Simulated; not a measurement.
Timings for MgAlH2OCl: PBE, CCSD(T) and more

MgAlH2OCl has 6 atoms, and is taken here as neutral and with spin multiplicity 1. A run at the CCSD(T)/def2-TZVPP level (175 basis functions) needed 51 s, on 2 threads of an Arm Neoverse V1.

Neighbour distances include: Al–Cl 2.08 Å, Al–O 1.71 Å, Mg–O 2.57 Å, Al–H 1.57 Å. Single points, computed with an electronic-structure code. Settings: def2-TZVPP (175 functions). Each run used 2 threads of an Arm Neoverse V1.

Method     Energy (hartree)  Correlation energy (hartree)  HOMO–LUMO gap (eV)  Wall time  Notes
PBE-D4     −978.77965        –                             –                   2.0 s
r²SCAN-D4  −979.18099        –                             –                   4.6 s
B3LYP-D4   −979.37976        –                             –                   2.6 s
PBE0-D4    −978.85631        –                             3.43                2.8 s
ωB97M-V    −979.23685        –                             –                   11 s
CCSD(T)    −977.99684        −0.76153                      –                   51 s       12 frozen orbitals

At the same numerical settings on the same kind of machine, r²SCAN-D4 took about 2.3 times as long as PBE-D4, ωB97M-V about 5.3 times and CCSD(T) about 26 times.

The CCSD(T) run was launched with:
    dft run in.yaml --threads 2 --pin off --events-out ev --progress --plain --max-ram 4352MiB

Times are wall-clock times, each measured once on a host shared with other jobs, which makes it rough. The times of the program are those of a development build of December 2026. Unless noted, its times include a search for a lower state from other starts. Results belong to these settings; their convergence is not shown here.
